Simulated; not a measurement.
# Timings for C2H2BF: BLYP, CCSD(T) and more

C2H2BF (SMILES FC1=CB1) has 6 atoms, and is taken here as neutral and with spin multiplicity 1. A run at the CCSD(T)/def2-TZVPP level (152 basis functions) needed 6.5 s, on 2 threads of an AMD EPYC 9R45 (Zen 5). Every run below took under ten seconds.

Neighbour distances include: C–F 1.31 Å, C–C 1.33 Å, B–C 1.46 to 1.49 Å, C–H 1.08 Å. Single points, run with an electronic-structure code. Each one ran with 2 threads of an AMD EPYC 9R45 (Zen 5).

| Method | Basis | Energy (hartree) | Correlation energy (hartree) | HOMO–LUMO gap (eV) | Dipole (D) | Wall time | Notes |
| --- | --- | --- | --- | --- | --- | --- | --- |
| BLYP-D4 | def2-TZVPP (152 functions) | −202.07208 | – | 5.88 | – | 0.55 s |  |
| revPBE-D4 | def2-TZVPP (152 functions) | −202.06449 | – | 5.87 | – | 0.55 s |  |
| B97M-V | def2-TZVPP (152 functions) | −202.09430 | – | 6.66 | – | 1.6 s |  |
| r²SCAN-D4 | def2-TZVPP (152 functions) | −202.00794 | – | 6.47 | 1.05 | 1.1 s | also forces |
| HSE06-D4 | def2-TZVPP (152 functions) | −201.87980 | – | 7.58 | – | 0.75 s |  |
| PBE0-D4 | def2-TZVPP (152 functions) | −201.89019 | – | 8.37 | – | 0.70 s |  |
| r²SCANh-D4 | def2-TZVPP (152 functions) | −201.99812 | – | 7.40 | – | 1.1 s |  |
| B2PLYP | def2-TZVPP (152 functions) | −201.96482 | – | – | – | 1.1 s | 4 frozen orbitals |
| MP2 | def2-QZVPP (288 functions) | −201.73054 | −0.68941 | – | – | 3.1 s | 4 frozen orbitals |
| RPA@PBE | def2-TZVPP (152 functions) | −202.00745 | −1.01501 | – | – | 1.1 s | 4 frozen orbitals |
| CCSD(T) | def2-TZVPP (152 functions) | −201.71713 | −0.68474 | – | – | 6.5 s | 4 frozen orbitals |

On like hardware and at like settings, B2PLYP/def2-TZVPP took about 0.69 times as long as B97M-V/def2-TZVPP, RPA@PBE/def2-TZVPP about 0.69 times and CCSD(T)/def2-TZVPP about 4.1 times. A ratio under one can come from fewer iterations or a quieter host. No ratio to B97M-V/def2-TZVPP is drawn for HSE06-D4/def2-TZVPP, PBE0-D4/def2-TZVPP or MP2/def2-QZVPP, because of different settings or a very short run.

The CCSD(T)/def2-TZVPP run was launched with `dft run in.yaml --threads 2 --pin off --events-out ev --progress --plain --max-ram 4352MiB`.

Times are wall-clock times, each measured once on a shared host, where other jobs can slow it. The program was a development build of December 2026, and later builds may differ in speed. Unless noted, its times include a search for a lower state from other starts. The results hold for the settings shown, and need not be converged.
